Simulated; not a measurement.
# How long does PBE0 take for BNH5?

BNH5 has 7 atoms, and is taken here as neutral and with spin multiplicity 2. A geometry optimisation at the PBE0-D4/def2-SVP level (53 basis functions) took 16 s, on 1 thread of an Arm Neoverse V2. Every run below took under a minute.

Neighbour distances at the start: B–N 1.39 Å, N–H 1.01 Å, B–H 1.20 to 1.21 Å. No bond of normal length joins BNH4 and H, which come within 1.86 Å. Geometry optimisation, computed with an electronic-structure code. Settings: def2-SVP (53 functions); unrestricted. PBE0-D4 took 16 s on 1 thread of an Arm Neoverse V2. Result: energy −82.37180 hartree, dipole 2.22 D.

Neighbour distances at the start: B–N 1.39 Å, N–H 1.02 Å, B–H 1.20 Å. No bond of normal length joins BNH4 and H, which come within 1.86 Å. Geometry optimisation, run with an electronic-structure code. Settings: def2-mTZVP (53 functions); unrestricted. PBE-D4 took 12 s on 1 thread of an Arm Neoverse V2. Result: energy −82.44180 hartree, dipole 2.11 D.

The PBE0-D4/def2-SVP run was launched with `dft run input.yaml --threads 1 --pin off --max-ram 2048MiB --backend cpu --events-out ev --progress --plain --runs-dir out`.

Times are wall-clock times, each measured once on a shared host, where other jobs can slow it. The times of the program are those of a development build of December 2026. Unless noted, its times include a search for a lower state from other starts. Results belong to these settings; their convergence is not shown here.
